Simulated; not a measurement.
# Si3H5F2: results and run times by method

Si3H5F2 has 10 atoms, and is taken here with a charge of +1 and with spin multiplicity 1. A run at the r²SCAN-D4/def2-SVP level (107 basis functions) finished in 2.3 s, on 2 threads of an Intel Xeon Platinum 8259CL (Cascade Lake). Every run below took under ten seconds.

Neighbour distances: Si–Si 2.30 Å, Si–F 1.60 to 1.68 Å, Si–H 1.45 to 1.49 Å. No bond of normal length joins Si2H2F and SiH3F, which come within 2.46 Å. Single points, computed with an electronic-structure code. Each one ran with 2 threads of an Intel Xeon Platinum 8259CL (Cascade Lake).

| Method | Basis | Energy (hartree) | HOMO–LUMO gap (eV) | Wall time | Notes |
| --- | --- | --- | --- | --- | --- |
| r²SCAN-D4 | def2-SVP (107 functions) | −1070.28308 | 1.90 | 2.3 s | no search from other starts |
| HF | STO-3G (42 functions) | −1055.57370 | – | 0.34 s |  |

No ratio is drawn from the two times, since the runs differ in settings.

The r²SCAN-D4/def2-SVP run was launched with `dft run input.yaml --threads 2 --pin off --max-ram 4350MiB --events-out events.jsonl --progress --plain --runs-dir runs`.

Each time is the wall time of a single run on a host shared with other jobs, which makes it rough. The program was a development build of December 2026, and later builds may differ in speed. Unless noted, its times include a search for a lower state from other starts. The results hold for the settings shown, and need not be converged.
